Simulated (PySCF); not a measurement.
# How long does PBE0 take for C4H8FNO?

C4H8FNO (SMILES CC(CF)C(N)=O) has 15 atoms, and is taken here as neutral and with spin multiplicity 1. An NMR calculation at the PBE0/pcSseg-1 level (159 basis functions) finished in 15 s in PySCF, on 1 thread of an Arm Neoverse V1. Every run below took under a minute.

Neighbour distances include: C–F 1.38 Å, C–O 1.21 Å, C–N 1.35 Å, C–C 1.53 Å. NMR calculation with field gradients and a triplet excitation, computed with PySCF 2.14.0 (with in-house routines). Settings: aug-pcSseg-1 (254 functions); density fitting; continuum solvent, chloroform. OLYP took 36 s on 1 thread of an Arm Neoverse V1. Result: mean C shielding 100.7 ppm, mean H shielding 28.14 ppm, HOMO–LUMO gap 4.86 eV.

Another geometry was used too. Neighbour distances include: C–F 1.42 Å, C–O 1.21 Å, C–N 1.31 Å, C–C 1.50 to 1.60 Å. The geometry need not be a minimum. NMR calculation, computed with PySCF 2.14.0 (with in-house routines). Settings: pcSseg-1 (159 functions); density fitting. PBE0 took 15 s on 1 thread of an Arm Neoverse V1. Result: mean C shielding 100.6 ppm, mean H shielding 27.73 ppm, HOMO–LUMO gap 7.80 eV.

Each time is the wall time of a single run on a host shared with other jobs, which makes it rough. Results belong to these settings; their convergence is not shown here.
